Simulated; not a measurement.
# Si127Bi: results and run times by method

The system is a supercell of composition Si127Bi with a charge of +1 per cell. A run at the HSE06 level (128 atoms, 1×1×1 shifted k mesh) needed 59 s, on one NVIDIA GB200 GPU and 8 threads of an Arm Neoverse V2. Every run below took under five minutes.

Cell: 128 atoms, edges of 15.366 Å, angles of 60°, 20.04 Å³ per atom. Single points with forces, populations and analysis of states, computed with an electronic-structure code. Settings: a 1×1×1 shifted k mesh; no spin polarisation; symmetry off. Hardware for each run: one NVIDIA GB200 GPU and 8 threads of an Arm Neoverse V2.

| Method | Basis | Gap (eV) | Largest force (eV/Å) | Wall time |
| --- | --- | --- | --- | --- |
| r²SCAN | PAW, 500 eV | 0.89 | 0.084 | 9.2 s |
| HSE06 | PAW, 420 eV | 1.30 | 0.149 | 59 s |

No ratio is drawn from the two times, since the runs differ in settings.

The HSE06 run was launched with `dft run in.yaml --threads 8 --pin off --max-ram 118750MiB --runs-dir r --events-out ev --progress --plain --backend cuda --devices 0, --max-vram 170GiB`.

Times are wall-clock times, each measured once on a shared host, where other jobs can slow it. Other jobs may have used the GPU too. The times of the program are those of a development build of December 2026. Gaps lie between the cell's highest filled and lowest empty level on the k mesh. The results hold for the settings shown, and need not be converged.
